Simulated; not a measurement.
# C4H10OS at 3 levels of theory: results, times and hardware

C4H10OS (SMILES COCC(C)S) has 16 atoms, and is taken here as neutral and with spin multiplicity 1. A run at the CCSD(T)/def2-SVP level (138 basis functions) needed 6.0 s, on 4 threads of an AMD EPYC 9R45 (Zen 5). Every run below took under ten seconds.

Neighbour distances include: C–S 1.85 Å, C–O 1.40 to 1.41 Å, C–C 1.52 to 1.53 Å, S–H 1.35 Å. Single points, run with an electronic-structure code. Each run used 4 threads of an AMD EPYC 9R45 (Zen 5).

| Method | Basis | Energy (hartree) | Correlation energy (hartree) | Wall time | Notes |
| --- | --- | --- | --- | --- | --- |
| MP2 | def2-TZVPP (337 functions) | −630.89051 | −1.11811 | 2.6 s | 10 frozen orbitals |
| CCSD(T) | def2-SVP (138 functions) | −630.36755 | −0.99503 | 6.0 s | 10 frozen orbitals |

No ratio is drawn from the two times, since the runs differ in settings.

Another geometry was used too. Neighbour distances include: C–S 1.83 Å, C–O 1.40 to 1.41 Å, C–C 1.52 Å, S–H 1.33 Å. Single point, run with an electronic-structure code. Settings: def2-SVP (138 functions); no search from other starts. r²SCAN-D4 took 3.3 s on 2 threads of an Arm Neoverse V2. Result: energy −631.38173 hartree, HOMO–LUMO gap 6.23 eV.

The CCSD(T)/def2-SVP run was launched with `dft run input.yaml --threads 4 --pin off --max-ram 7830MiB --events-out events.jsonl --progress --plain --runs-dir runs`.

Times are wall-clock times, each measured once on a shared host, where other jobs can slow it. The program was a development build of December 2026, and later builds may differ in speed. Unless noted, its times include a search for a lower state from other starts. Results belong to these settings; their convergence is not shown here.
